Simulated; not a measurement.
# Timings for CH6AlB: r²SCAN50 and PBE0

CH6AlB (SMILES B[CH2][AlH2]) has 9 atoms, and is taken here as neutral and with spin multiplicity 3, which need not be its ground state. A run at the PBE0/def2-TZVPD level (171 basis functions) took 14 s, on 2 threads of an Intel Xeon at 2.5 GHz (Skylake/Cascade Lake). Every run below took under a minute.

Neighbour distances include: Al–C 1.98 Å, B–C 1.51 Å, Al–H 1.58 Å, C–H 1.09 Å. Single point, computed with an electronic-structure code. Settings: def2-TZVPD (171 functions); unrestricted. PBE0 took 14 s on 2 threads of an Intel Xeon at 2.5 GHz (Skylake/Cascade Lake). Result: energy −308.62949 hartree.

Another geometry was used too. Neighbour distances include: Al–C 1.94 Å, B–C 1.59 Å, Al–H 1.56 to 1.81 Å, C–H 0.97 to 1.28 Å. The geometry need not be a minimum. Single point, run with an electronic-structure code. Settings: 6-31++G** (94 functions); unrestricted. r²SCAN50 took 19 s on 2 threads of an Arm Neoverse V2. Result: energy −308.66146 hartree.

The PBE0/def2-TZVPD run was launched with `dft run input.yaml --threads 2 --pin off --max-ram 4350MiB --events-out events.jsonl --progress --plain --runs-dir runs`.

Times are wall-clock times, each measured once on a shared host, where other jobs can slow it. The program was a development build of December 2026, and later builds may differ in speed. Unless noted, its times include a search for a lower state from other starts. Results belong to these settings; their convergence is not shown here.
